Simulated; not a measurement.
# The cost of calculations on C6H5FSe

C6H5FSe (SMILES C=Cc1ccc(F)[se]1) has 13 atoms, and is taken here as neutral and with spin multiplicity 1. A run at the CCSD(T)/def2-SVP level (155 basis functions) took 2.8 min, on 2 threads of an Arm Neoverse V1. Every run below took under five minutes.

Neighbour distances: C–Se 1.88 to 1.90 Å, C–F 1.33 Å, C–C 1.34 to 1.45 Å, C–H 1.09 to 1.10 Å. Single points, run with an electronic-structure code. Each run used 2 threads of an Arm Neoverse V1.

| Method | Basis | Energy (hartree) | Correlation energy (hartree) | Wall time | Notes |
| --- | --- | --- | --- | --- | --- |
| MP2 | def2-TZVPP (335 functions) | −2730.93494 | −1.47025 | 43 s | 16 frozen orbitals |
| CCSD(T) | def2-SVP (155 functions) | −2730.07389 | −1.28804 | 2.8 min | 16 frozen orbitals |

No ratio is drawn from the two times, since the runs differ in settings.

Another geometry was used too. Neighbour distances: C–Se 1.86 to 1.89 Å, C–F 1.33 Å, C–C 1.33 to 1.44 Å, C–H 1.08 Å. Single point, computed with an electronic-structure code. Settings: def2-SVP (155 functions); no search from other starts. r²SCAN-D4 took 6.0 s on 2 threads of an Arm Neoverse V1. Result: energy −2732.27232 hartree, HOMO–LUMO gap 3.43 eV.

The CCSD(T)/def2-SVP run was launched with `dft run input.yaml --threads 2 --pin off --max-ram 5220MiB --events-out events.jsonl --progress --plain --runs-dir runs`.

Each time is the wall time of a single run on a host shared with other jobs, which makes it rough. The program was a development build of December 2026, and later builds may differ in speed. Unless noted, its times include a search for a lower state from other starts. The results hold for the settings shown, and need not be converged.
